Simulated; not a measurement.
# What HF and r²SCAN cost for C5H9FSe

C5H9FSe (SMILES CC1([SeH])CCC1F) has 16 atoms, and is taken here as neutral and with spin multiplicity 1. A run at the r²SCAN-D4/def2-SVP level (161 basis functions) needed 2.7 s, on 4 threads of an Arm Neoverse V1.

Neighbour distances include: C–Se 2.00 Å, C–F 1.37 Å, C–C 1.51 to 1.54 Å, Se–H 1.44 Å. Single points, run with an electronic-structure code. Each run used 4 threads of an Arm Neoverse V1.
- r²SCAN-D4 (def2-SVP, 161 functions; no search from other starts): 2.7 s; energy −2696.63686 hartree
- HF (STO-3G, 57 functions): 0.32 s; energy −2663.85733 hartree

No ratio is drawn from the two times, since the runs differ in settings.

The r²SCAN-D4/def2-SVP run was launched with `dft run input.yaml --threads 4 --pin off --max-ram 7830MiB --events-out events.jsonl --progress --plain --runs-dir runs`.

Times are wall-clock times, each measured once on a host shared with other jobs, which makes it rough. The program was a development build of December 2026, and later builds may differ in speed. Unless noted, its times include a search for a lower state from other starts. Results belong to these settings; their convergence is not shown here.
